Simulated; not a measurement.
# The cost of calculations on CHAlBP

CHAlBP has 5 atoms, and is taken here with a charge of +1 and with spin multiplicity 2. A run at the r²SCAN-D4/def2-SVP level (69 basis functions) needed 2.5 s, on 1 thread of an Intel Xeon 6975P-C (Granite Rapids).

Neighbour distances: B–P 1.80 Å, Al–C 1.90 Å, B–C 1.36 Å, P–H 1.41 Å. Single points, run with an electronic-structure code. Settings: unrestricted. Hardware for each run: 1 thread of an Intel Xeon 6975P-C (Granite Rapids).

| Method | Basis | Energy (hartree) | Wall time | Notes |
| --- | --- | --- | --- | --- |
| r²SCAN-D4 | def2-SVP (69 functions) | −646.57950 | 2.5 s | no search from other starts |
| HF | STO-3G (29 functions) | −637.99634 | 0.89 s |  |

No cost ratio is given, since the runs differ in settings. ⟨S²⟩ of the unrestricted determinant reaches 1.78, against 0.75 for a pure spin state.

The r²SCAN-D4/def2-SVP run was launched with `dft run input.yaml --threads 1 --pin off --max-ram 2610MiB --events-out events.jsonl --progress --plain --runs-dir runs`.

Times are wall-clock times, each measured once on a host shared with other jobs, which makes it rough. The times of the program are those of a development build of December 2026. Unless noted, its times include a search for a lower state from other starts. Results belong to these settings; their convergence is not shown here.
